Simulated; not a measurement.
# How long does CCSD(T) take for C2H6O3S?

C2H6O3S (SMILES COC(O)(O)S) has 12 atoms, and is taken here as neutral and with spin multiplicity 1. A run at the CCSD(T)/def2-TZVPP level (281 basis functions) took 4.0 min, on 4 threads of an Intel Xeon at 2.8 GHz.

Neighbour distances include: C–S 1.85 Å, C–O 1.37 to 1.42 Å, S–H 1.34 Å, O–H 0.96 Å. Single points, run with an electronic-structure code. Each run used 4 threads of an Intel Xeon at 2.8 GHz.

| Method | Basis | Energy (hartree) | Correlation energy (hartree) | HOMO–LUMO gap (eV) | Dipole (D) | Wall time | Notes |
| --- | --- | --- | --- | --- | --- | --- | --- |
| LDA | def2-TZVPP (281 functions) | −700.12320 | – | 5.03 | – | 2.0 s |  |
| revPBE-D4 | def2-TZVPP (281 functions) | −703.68118 | – | 5.14 | – | 2.8 s |  |
| B97M-V | def2-TZVPP (281 functions) | −703.65165 | – | 5.74 | – | 11 s |  |
| r²SCAN-D4 | def2-TZVPP (281 functions) | −703.64275 | – | 5.71 | 0.92 | 7.5 s | also forces |
| CAM-B3LYP-D4 | def2-TZVPP (281 functions) | −703.72849 | – | 9.78 | – | 11 s |  |
| HSE06-D4 | def2-TZVPP (281 functions) | −703.33697 | – | 6.62 | – | 9.5 s |  |
| PBE0-D4 | def2-TZVPP (281 functions) | −703.35932 | – | 7.40 | – | 4.8 s |  |
| PBE-QIDH | def2-TZVPP (281 functions) | −703.22445 | – | – | – | 8.0 s | 10 frozen orbitals |
| MP2 | def2-QZVPP (535 functions) | −702.83371 | −1.32951 | – | – | 33 s | 10 frozen orbitals |
| RPA@PBE | def2-TZVPP (281 functions) | −703.34490 | −1.94046 | – | – | 6.5 s | 10 frozen orbitals |
| CCSD(T) | def2-TZVPP (281 functions) | −702.79909 | −1.32012 | – | – | 4.0 min | 10 frozen orbitals |

With matching settings and hardware, PBE-QIDH/def2-TZVPP took about 4.0 times as long as LDA/def2-TZVPP, RPA@PBE/def2-TZVPP about 3.2 times and CCSD(T)/def2-TZVPP about 120 times. No ratio to LDA/def2-TZVPP is drawn for r²SCAN-D4/def2-TZVPP or MP2/def2-QZVPP, since the runs differ in settings.

The CCSD(T)/def2-TZVPP run was launched with `dft run in.yaml --threads 4 --pin off --events-out ev --progress --plain --max-ram 10444MiB`.

Times are wall-clock times, each measured once on a shared host, where other jobs can slow it. The times of the program are those of a development build of December 2026. Unless noted, its times include a search for a lower state from other starts. The results hold for the settings shown, and need not be converged.
